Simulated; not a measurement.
Timings for C3H10BNSi: LDA, CCSD(T) and more

C3H10BNSi (SMILES BN(C=C)[SiH2]C) has 16 atoms, and is taken here as neutral and with spin multiplicity 1. A run at the CCSD(T)/def2-TZVPP level (337 basis functions) finished in 28 min, on 4 threads of an Arm Neoverse V2.

Neighbour distances include: Si–N 1.77 Å, Si–C 1.86 Å, C–N 1.40 Å, B–N 1.41 Å. Single points, run with an electronic-structure code. Each run used 4 threads of an Arm Neoverse V2.

Method      Basis                       Energy (hartree)  Correlation energy (hartree)  HOMO–LUMO gap (eV)  Dipole (D)  Wall time  Notes
LDA         def2-TZVPP (337 functions)  −486.50640        –                             4.31                –           2.3 s
BLYP-D4     def2-TZVPP (337 functions)  −489.47162        –                             4.33                –           3.8 s
B97M-V      def2-TZVPP (337 functions)  −489.48080        –                             4.79                –           15 s
r²SCAN-D4   def2-TZVPP (337 functions)  −489.39947        –                             4.81                1.44        8.0 s      also forces
HF          def2-SVPD (204 functions)   −487.30067        –                             –                   1.02        0.90 s     density fitting; also forces
HSE06-D4    def2-TZVPP (337 functions)  −489.16419        –                             5.56                –           6.0 s
PBE0-D4     def2-TZVPP (337 functions)  −489.18403        –                             6.33                –           5.5 s
r²SCAN0-D4  def2-TZVPP (337 functions)  −489.37906        –                             6.63                –           9.0 s
B2PLYP      def2-TZVPP (337 functions)  −489.24385        –                             –                   –           12 s       10 frozen orbitals
MP2         def2-QZVPP (655 functions)  −488.63776        −1.00119                      –                   –           50 s       10 frozen orbitals
RPA@PBE     def2-TZVPP (337 functions)  −489.16260        −1.61115                      –                   –           10 s       10 frozen orbitals
CCSD(T)     def2-TZVPP (337 functions)  −488.66162        −1.04369                      –                   –           28 min     10 frozen orbitals

At the same numerical settings on the same kind of machine, B2PLYP/def2-TZVPP took about 5.1 times as long as LDA/def2-TZVPP, RPA@PBE/def2-TZVPP about 4.4 times and CCSD(T)/def2-TZVPP about 750 times. No ratio to LDA/def2-TZVPP is drawn for r²SCAN-D4/def2-TZVPP or MP2/def2-QZVPP, since the runs differ in settings.

The CCSD(T)/def2-TZVPP run was launched with:
    dft run in.yaml --threads 4 --pin off --events-out ev --progress --plain --max-ram 11315MiB

Each time is the wall time of a single run on a shared host, where other jobs can slow it. The program was a development build of December 2026, and later builds may differ in speed. Unless noted, its times include a search for a lower state from other starts. Results belong to these settings; their convergence is not shown here.
